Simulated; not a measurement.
# Timings for C2H3LiO2: PBE, CCSD(T) and more

C2H3LiO2 has 8 atoms, and is taken here as neutral and with spin multiplicity 1. A run at the CCSD(T)/def2-TZVPPD level (227 basis functions) finished in 84 s, on 4 threads of an Arm Neoverse V1. Every run below took under five minutes.

Neighbour distances include: C–O 1.26 to 1.27 Å, C–C 1.50 Å, Li–O 1.83 to 1.84 Å, Li–C 2.09 Å. Single points, computed with an electronic-structure code. Each one ran with 4 threads of an Arm Neoverse V1.

| Method | Basis | Energy (hartree) | Correlation energy (hartree) | HOMO–LUMO gap (eV) | Wall time | Notes |
| --- | --- | --- | --- | --- | --- | --- |
| PBE-D4 | def2-TZVPPD (227 functions) | −235.90376 | – | – | 1.6 s |  |
| revPBE-D4 | def2-TZVPPD (227 functions) | −236.12360 | – | – | 1.8 s |  |
| B97M-V | def2-TZVPPD (227 functions) | −236.16010 | – | – | 7.5 s |  |
| r²SCAN-D4 | def2-TZVPPD (227 functions) | −236.05801 | – | – | 3.3 s |  |
| HF | STO-3G (28 functions) | −231.63920 | – | – | 0.10 s |  |
| B3LYP-D4 | def2-TZVPPD (227 functions) | −236.19774 | – | – | 2.2 s |  |
| HSE06-D4 | def2-TZVPPD (227 functions) | −235.89751 | – | – | 2.0 s |  |
| PBE0-D4 | def2-TZVPPD (227 functions) | −235.90982 | – | 6.74 | 2.1 s |  |
| B2PLYP | def2-TZVPPD (227 functions) | −236.01229 | – | – | 4.2 s | 4 frozen orbitals |
| MP2 | def2-QZVPPD (392 functions) | −235.75780 | −0.89630 | – | 13 s | 4 frozen orbitals |
| CCSD(T) | def2-TZVPPD (227 functions) | −235.74006 | −0.88891 | – | 84 s | 4 frozen orbitals |

On like hardware and at like settings, PBE0-D4/def2-TZVPPD took about 1.3 times as long as PBE-D4/def2-TZVPPD, B2PLYP/def2-TZVPPD about 2.6 times and CCSD(T)/def2-TZVPPD about 51 times. No ratio to PBE-D4/def2-TZVPPD is drawn for MP2/def2-QZVPPD, since the runs differ in settings.

The CCSD(T)/def2-TZVPPD run was launched with `dft run in.yaml --threads 4 --pin off --events-out ev --progress --plain --max-ram 9574MiB`.

Times are wall-clock times, each measured once on a shared host, where other jobs can slow it. The times of the program are those of a development build of December 2026. Unless noted, its times include a search for a lower state from other starts. The results hold for the settings shown, and need not be converged.
